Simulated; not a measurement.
# The cost of calculations on ZnBSiNH6O

ZnBSiNH6O (SMILES [OH][Zn][NH]B[SiH3]) has 11 atoms, and is taken here as neutral and with spin multiplicity 3, which need not be its ground state. A run at the r²SCAN0/cc-pVTZ-DK level (276 basis functions) finished in 53 s, on 4 threads of an Arm Neoverse N1.

Neighbour distances include: Zn–O 1.77 Å, Zn–N 1.85 Å, B–Si 2.02 Å, B–N 1.39 Å. Single point with forces, computed with an electronic-structure code. Settings: def2-TZVPP (283 functions); unrestricted. wPBEh took 47 s on 4 threads of an Arm Neoverse N1. Result: energy −2226.75518 hartree, dipole 0.89 D.

Another geometry was used too. Neighbour distances include: Zn–O 1.89 Å, Zn–N 1.78 Å, B–Si 2.05 Å, B–N 1.38 Å. No bond of normal length joins ZnBSiNH5O and H, which come within 1.50 Å. The geometry need not be a minimum. Single point with forces, computed with an electronic-structure code. Settings: cc-pVTZ-DK (276 functions); unrestricted. r²SCAN0 took 53 s on 4 threads of an Arm Neoverse N1. Result: energy −2244.23539 hartree, dipole 1.09 D.

The r²SCAN0/cc-pVTZ-DK run was launched with `dft run in.yaml --threads 4 --pin off --events-out ev --progress --plain --max-ram 10444MiB`.

Each time is the wall time of a single run on a host shared with other jobs, which makes it rough. The times of the program are those of a development build of December 2026. Unless noted, its times include a search for a lower state from other starts. Results belong to these settings; their convergence is not shown here.
